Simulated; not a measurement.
# The cost of calculations on Li5Br4

Li5Br4 has 9 atoms, and is taken here as neutral and with spin multiplicity 2. A run at the RPA@PBE/def2-TZVP level (262 basis functions) finished in 35 s, on 4 threads of an Arm Neoverse N1, building on an earlier run. Every run below took under five minutes.

Neighbour distances: Li–Br 2.32 to 2.53 Å, Li–Li 2.90 to 3.14 Å. Single points, run with an electronic-structure code. Settings: unrestricted; no search from other starts. Each run used 4 threads of an Arm Neoverse N1.

| Method | Basis | Energy (hartree) | Correlation energy (hartree) | Dipole (D) | Wall time | Notes |
| --- | --- | --- | --- | --- | --- | --- |
| PBE-D4 | def2-TZVP (262 functions) | −10333.04571 | – | 1.83 | 17 s | started from an earlier run; also forces |
| revPBE-D4 | def2-TZVP (262 functions) | −10333.81980 | – | – | 15 s | started from an earlier run |
| B97M-V | def2-TZVP (262 functions) | −10332.97818 | – | – | 83 s | started from an earlier run |
| r²SCAN-D4 | def2-TZVP (262 functions) | −10334.63562 | – | – | 43 s | started from an earlier run |
| HF | STO-3G (97 functions) | −10216.08372 | – | – | 2.6 s |  |
| LC-ωPBE | def2-TZVP (262 functions) | −10333.22703 | – | – | 24 s | started from an earlier run |
| PBE0-D4 | def2-TZVP (262 functions) | −10333.43443 | – | – | 37 s | started from an earlier run |
| MP2 | def2-TZVP (262 functions) | −10328.73782 | −1.30763 | – | 35 s | 36 frozen orbitals; started from an earlier run |
| RPA@PBE | def2-TZVP (262 functions) | −10329.40095 | −2.04025 | – | 35 s | 36 frozen orbitals; started from an earlier run |

No ratio to PBE-D4/def2-TZVP is drawn for the higher levels, since the runs differ in settings.

The RPA@PBE/def2-TZVP run was launched with `dft run in.yaml --threads 4 --pin off --events-out ev --progress --plain --max-ram 4787MiB`.

Times are wall-clock times, each measured once on a shared host, where other jobs can slow it. The program was a development build of December 2026, and later builds may differ in speed. The results hold for the settings shown, and need not be converged.
